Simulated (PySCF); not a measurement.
# Timings for B2P2H4Br4: PBE0 and B3LYP

B2P2H4Br4 has 12 atoms, and is taken here as neutral and with spin multiplicity 1. An NMR calculation at the B3LYP/pcSseg-1 level (266 basis functions) finished in 93 s in PySCF, on 1 thread of an Arm Neoverse V1. Every run below took under five minutes.

Neighbour distances: B–Br 1.98 Å, B–P 2.00 Å, P–H 1.41 Å. NMR calculations, computed with PySCF 2.14.0 (with in-house routines). Settings: pcSseg-1 (266 functions); density fitting. Hardware for each run: 1 thread of an Arm Neoverse V1.
- B3LYP: 93 s; mean H shielding 26.20 ppm, HOMO–LUMO gap 5.31 eV
- PBE0 (also field gradients and fields on a grid): 2.1 min; mean H shielding 25.93 ppm, HOMO–LUMO gap 5.66 eV

No ratio is drawn from the two times, since the runs differ in settings.

Times are wall-clock times, each measured once on a shared host, where other jobs can slow it. Results belong to these settings; their convergence is not shown here.
